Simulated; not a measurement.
The cost of calculations on GeSiNH9

GeSiNH9 has 12 atoms, and is taken here as neutral and with spin multiplicity 1. A geometry optimisation at the B3LYP-D4/def2-SVP level (109 basis functions) finished in 20 s, on 2 threads of an Arm Neoverse V1. Every run below took under a minute.

Neighbour distances at the start: Ge–Si 2.33 Å, Ge–H 1.54 to 1.55 Å, Si–H 1.49 Å, N–H 1.02 Å. No bond of normal length joins GeSiH6 and NH3, which come within 2.36 Å. Geometry optimisation, run with an electronic-structure code. Settings: def2-SVP (109 functions). B3LYP-D4 took 20 s on 2 threads of an Arm Neoverse V1. Result: energy −2426.32843 hartree, dipole 1.25 D.

Neighbour distances at the start: Ge–Si 2.33 Å, Ge–H 1.55 to 1.56 Å, Si–H 1.50 to 1.51 Å, N–H 1.02 Å. No bond of normal length joins GeSiH6 and NH3, which come within 2.28 Å. Geometry optimisation, run with an electronic-structure code. Settings: def2-SVP (109 functions). PBE-D4 took 23 s on 2 threads of an Arm Neoverse V1. Result: energy −2425.69188 hartree, dipole 1.13 D.

The B3LYP-D4 run was launched with:
    dft run input.yaml --threads 2 --pin off --max-ram 3072MiB --backend cpu --events-out ev --progress --plain --runs-dir out

Each time is the wall time of a single run on a shared host, where other jobs can slow it. The program was a development build of December 2026, and later builds may differ in speed. Unless noted, its times include a search for a lower state from other starts. Results belong to these settings; their convergence is not shown here.
